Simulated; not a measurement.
# Se4: results and run times by method

Se4 has 4 atoms, and is taken here with a charge of −2 and with spin multiplicity 1. A run at the CCSD(T)/def2-SVPD level (164 basis functions) took 87 s, on 4 threads of an Arm Neoverse V1, building on an earlier run. Every run below took under five minutes.

Neighbour distances: Se–Se 2.36 to 2.39 Å. Single points, run with an electronic-structure code. Settings: no search from other starts. Hardware for each run: 4 threads of an Arm Neoverse V1.

| Method | Basis | Energy (hartree) | Correlation energy (hartree) | HOMO–LUMO gap (eV) | Wall time | Notes |
| --- | --- | --- | --- | --- | --- | --- |
| PBE-D4 | def2-SVPD (164 functions) | −9603.71262 | – | 1.25 | 2.4 s | started from an earlier run |
| r²SCAN-D4 | def2-TZVPD (228 functions) | −9606.25894 | – | 1.54 | 8.5 s | started from an earlier run; also forces |
| HF | 6-31G (108 functions) | −9597.94169 | – | 8.22 | 1.8 s |  |
| B3LYP-D4 | 6-31G (108 functions) | −9604.95369 | – | 2.54 | 2.5 s |  |
| PBE0-D4 | def2-SVPD (164 functions) | −9604.00085 | – | 2.78 | 5.5 s | started from an earlier run |
| ωB97M-V | def2-TZVPD (228 functions) | −9605.75837 | – | 5.11 | 23 s | started from an earlier run |
| B2PLYP | def2-TZVPD (228 functions) | −9604.78621 | – | – | 13 s | 36 frozen orbitals; started from an earlier run |
| RPA@PBE | def2-SVPD (164 functions) | −9599.54290 | −1.39510 | – | 7.5 s | 36 frozen orbitals; started from an earlier run |
| CCSD(T) | def2-SVPD (164 functions) | −9599.22525 | −1.00365 | – | 87 s | 36 frozen orbitals; started from an earlier run |

With matching settings and hardware, B3LYP-D4/6-31G took about 1.5 times as long as HF/6-31G. No ratio to HF/6-31G is drawn for the other higher levels, since the runs differ in settings. The highest filled level lies above zero in at least one run, where the extra charge is then held only by the finite basis.

The CCSD(T)/def2-SVPD run was launched with `dft run in.yaml --threads 4 --pin off --events-out ev --progress --plain --max-ram 3916MiB`.

Times are wall-clock times, each measured once on a shared host, where other jobs can slow it. The program was a development build of December 2026, and later builds may differ in speed. The results hold for the settings shown, and need not be converged.
